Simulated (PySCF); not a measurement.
# The cost of calculations on GeN2F2

GeN2F2 (SMILES N#N.[F][Ge][F]) has 5 atoms, and is taken here as neutral and with spin multiplicity 1. An NMR calculation at the PBE0/pcSseg-2 level (207 basis functions) needed 38 s in PySCF, on 1 thread of an Intel Xeon Platinum 8259CL (Cascade Lake).

Neighbour distances: Ge–F 1.77 Å, N–N 1.10 Å. No bond of normal length joins GeF2 and N2, which come within 2.96 Å. TDDFT calculation with polarisability, computed with PySCF 2.14.0 (with in-house routines). Settings: def2-SVPD (124 functions); density fitting. CAM-B3LYP (6 singlets and 2 triplets) took 17 s on 1 thread of an Intel Xeon Platinum 8259CL (Cascade Lake). Result: lowest singlet excitation 5.68 eV, HOMO–LUMO gap 9.00 eV.

The geometry is the same as above. NMR calculation with field gradients, run with PySCF 2.14.0 (with in-house routines). Settings: pcSseg-2 (207 functions); density fitting. PBE0 took 38 s on 1 thread of an Intel Xeon Platinum 8259CL (Cascade Lake). Result: HOMO–LUMO gap 6.53 eV.

Each time is the wall time of a single run on a shared host, where other jobs can slow it. Results belong to these settings; their convergence is not shown here.
